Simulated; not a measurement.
# How long does r²SCAN take for C4H9FGeO?

C4H9FGeO (SMILES C[C]([GeH3])(C=O)CF) has 16 atoms, and is taken here as neutral and with spin multiplicity 1. A run at the r²SCAN-D4/def2-SVP level (161 basis functions) finished in 2.3 s, on 4 threads of an Arm Neoverse V2. Every run below took under ten seconds.

Neighbour distances include: Ge–C 2.03 Å, C–F 1.38 Å, C–O 1.20 Å, C–C 1.48 to 1.52 Å. Single points, run with an electronic-structure code. Each one ran with 4 threads of an Arm Neoverse V2.

| Method | Basis | Energy (hartree) | Wall time | Notes |
| --- | --- | --- | --- | --- |
| r²SCAN-D4 | def2-SVP (161 functions) | −2409.19232 | 2.3 s | no search from other starts |
| HF | STO-3G (57 functions) | −2378.48268 | 0.26 s |  |

No cost ratio is given, since the runs differ in settings.

The r²SCAN-D4/def2-SVP run was launched with `dft run input.yaml --threads 4 --pin off --max-ram 7830MiB --events-out events.jsonl --progress --plain --runs-dir runs`.

Each time is the wall time of a single run on a shared host, where other jobs can slow it. The program was a development build of December 2026, and later builds may differ in speed. Unless noted, its times include a search for a lower state from other starts. The results hold for the settings shown, and need not be converged.
